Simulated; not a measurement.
# What PBEsol and r²SCAN cost for Mg3As4Te

The system is a crystal of composition Mg3As4Te. A relaxation of cell and atoms at the r²SCAN+rVV10 level (8 atoms, 6×6×6 k mesh) needed 3.2 min, on 4 threads of an Arm Neoverse V1. Every run below took under five minutes.

Starting cell: 8 atoms, space group R3m, edges of 11.967 Å, angles of 20.6°, 23.25 Å³ per atom. Relaxation of cell and atoms, computed with an electronic-structure code. Settings: plane waves to 500 eV with PAW; a 6×6×6 k mesh; no spin polarisation. r²SCAN+rVV10 took 3.2 min on 4 threads of an Arm Neoverse V1. Result: relaxed volume 23.43 Å³/atom, no gap.

Starting cell: 8 atoms, space group R3m, edges of 13.440 Å, angles of 17.5°, 23.89 Å³ per atom. Relaxation of cell and atoms, computed with an electronic-structure code. Settings: plane waves to 420 eV with PAW; a 6×6×6 k mesh; no spin polarisation. PBEsol took 2.5 min on 4 threads of an Arm Neoverse V1. Result: relaxed volume 23.25 Å³/atom, no gap.

The r²SCAN+rVV10 run was launched with `dft run input.yaml --threads 4 --pin off --max-ram 4608MiB --backend cpu --events-out ev --progress --plain --runs-dir out`.

Each time is the wall time of a single run on a host shared with other jobs, which makes it rough. The program was a development build of December 2026, and later builds may differ in speed. The results hold for the settings shown, and need not be converged.
